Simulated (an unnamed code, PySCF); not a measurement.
# How long does MP2 take for C3H4F2?

C3H4F2 (SMILES C=CC(F)F) has 9 atoms, and is taken here as neutral and with spin multiplicity 1. A run at the MP2/def2-TZVPP level (211 basis functions) needed 6.6 s in the unnamed code, on 1 thread of an Arm Neoverse V1.

Neighbour distances: C–F 1.35 Å, C–C 1.33 to 1.49 Å, C–H 1.09 to 1.10 Å. Single points, computed with the unnamed code. Each run used 1 thread of an Arm Neoverse V1.
- PBE0 (def2-TZVPD, 227 functions; also forces): 11 s; energy −316.18622 hartree, HOMO–LUMO gap 7.84 eV, dipole 2.32 D
- MP2 (def2-TZVPP, 211 functions; 5 frozen orbitals): 6.6 s; energy −315.90129 hartree, correlation energy −0.98085 hartree
- CCSD(T) (def2-SVP, 90 functions; 5 frozen orbitals): 11 s; energy −315.36060 hartree, correlation energy −0.82166 hartree

No ratio to PBE0/def2-TZVPD is drawn for MP2/def2-TZVPP or CCSD(T)/def2-SVP, since the runs differ in settings.

Another geometry was used too. Neighbour distances: C–F 1.35 Å, C–C 1.33 to 1.49 Å, C–H 1.09 to 1.11 Å. NMR calculations, computed with PySCF 2.14.0 (with in-house routines). Settings: pcSseg-2 (236 functions); density fitting. Each one ran with 1 thread of an Arm Neoverse V1.
- PBE: mean C shielding 47.2 ppm, mean H shielding 25.10 ppm, HOMO–LUMO gap 5.59 eV
- B3LYP: mean C shielding 47.5 ppm, mean H shielding 25.40 ppm, HOMO–LUMO gap 7.30 eV

Another geometry was used too. Neighbour distances: C–F 1.36 Å, C–C 1.32 to 1.50 Å, C–H 1.08 to 1.10 Å. Single point, computed with the unnamed code. Settings: def2-SVP (90 functions); no search from other starts. r²SCAN-D4 took 2.4 s on 1 thread of an Arm Neoverse V1. Result: energy −315.98231 hartree.

The MP2/def2-TZVPP run was launched with `dft run input.yaml --threads 1 --pin off --max-ram 2610MiB --events-out events.jsonl --progress --plain --runs-dir runs`.

Times are wall-clock times, each measured once on a shared host, where other jobs can slow it. The times of the unnamed code are those of a development build of December 2026. Unless noted, its times include a search for a lower state from other starts. Results belong to these settings; their convergence is not shown here.
